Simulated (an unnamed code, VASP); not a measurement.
The cost of calculations on SrSiS3

The system is a crystal of composition SrSiS3. A run at the HSE06 level (5 atoms, 4×4×4 k mesh) took 18 min in VASP, on one NVIDIA H100 GPU and 1 MPI rank on an AMD EPYC 7R13 (Zen 3).

Starting cell: 5 atoms, space group Pm-3m, edges of 4.613 Å, angles of 90°, 19.63 Å³ per atom. Relaxation of cell and atoms, computed with VASP 6.6.1. Settings: plane waves to 550 eV with PAW (S, Si, Sr_sv); a 6×6×6 k mesh; no spin polarisation. r²SCAN+rVV10 took 6.8 min with 1 MPI rank on an AMD EPYC (Zen 5). Result: relaxed volume 19.91 Å³/atom, no gap.

The time of r²SCAN+rVV10 includes a first relaxation with PBE, which took 54 s.

Another cell: 5 atoms, space group Pm-3m, edges of 4.562 Å, angles of 90°, 18.99 Å³ per atom. Single point, run with VASP 6.6.1. Settings: plane waves to 520 eV with PAW (S, Si, Sr_sv); a 4×4×4 k mesh; no spin polarisation. HSE06 (PRECFOCK = Fast) took 18 min on one NVIDIA H100 GPU and 1 MPI rank on an AMD EPYC 7R13 (Zen 3). Result: no gap, pressure 3.7 GPa.

The time of HSE06 includes a first step with PBE, which took 28 s.

Starting cell: 20 atoms, space group P1, edges of 6.633, 6.464 and 9.103 Å, angles of 90.2°, 91.4° and 90.2°, 19.51 Å³ per atom. Relaxation of cell and atoms, computed with the unnamed code. Settings: plane waves to 420 eV with PAW; a 4×4×2 k mesh; no spin polarisation; PBEsol. Result: relaxed volume 20.55 Å³/atom, gap 1.11 eV.

Each step of the HSE06 run was launched with:
    mpirun -np 1 vasp_std > vasp.out

Each time is the wall time of a single run on a shared host, where other jobs can slow it. Other jobs may have used the GPU too. Gaps are read on the k mesh, which can miss the band edges. The results hold for the settings shown, and need not be converged.
